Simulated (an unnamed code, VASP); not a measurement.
# Timings for CoZnF6: PBE and r²SCAN

The system is a crystal of composition CoZnF6. A run at the r²SCAN+U level (8 atoms, 5×5×5 k mesh) finished in 39 min in VASP, with 1 MPI rank on an Intel Xeon.

Cell: 8 atoms, space group R-3, edges of 4.827, 4.827 and 5.183 Å, angles of 117.8°, 117.8° and 60°, 11.02 Å³ per atom. Single point with forces, stress and populations, run with VASP 6.6.1. Settings: plane waves to 660 eV with PAW (Co, F, Zn); a 5×5×5 k mesh; spin-polarised; symmetry off. r²SCAN+U (U = 3.4 eV on Co) took 39 min with 1 MPI rank on an Intel Xeon. Result: gap 1.20 eV, pressure 4.0 GPa, largest force 0.298 eV/Å, net moment 5.00 μB.

The time of r²SCAN+U includes a first step with PBE, which took 10 min.

Another cell: 8 atoms, space group R-3, edges of 4.877, 4.877 and 5.161 Å, angles of 61.8°, 61.8° and 60°, 11.14 Å³ per atom. Single point with forces, stress, Bader charges, populations and fields on a grid, run with the unnamed code. Settings: plane waves to 420 eV with PAW; a 6×6×6 k mesh; spin-polarised; PBE+U (U = 3.32 eV on Co). Result: gap 1.47 eV, pressure 6.7 GPa, largest force 0.250 eV/Å, net moment 1.00 μB.

Each step of the r²SCAN+U run was launched with `mpirun -np 1 vasp_std > vasp.out`.

Each time is the wall time of a single run on a shared host, where other jobs can slow it. Gaps are read on the k mesh, which can miss the band edges. Results belong to these settings; their convergence is not shown here.
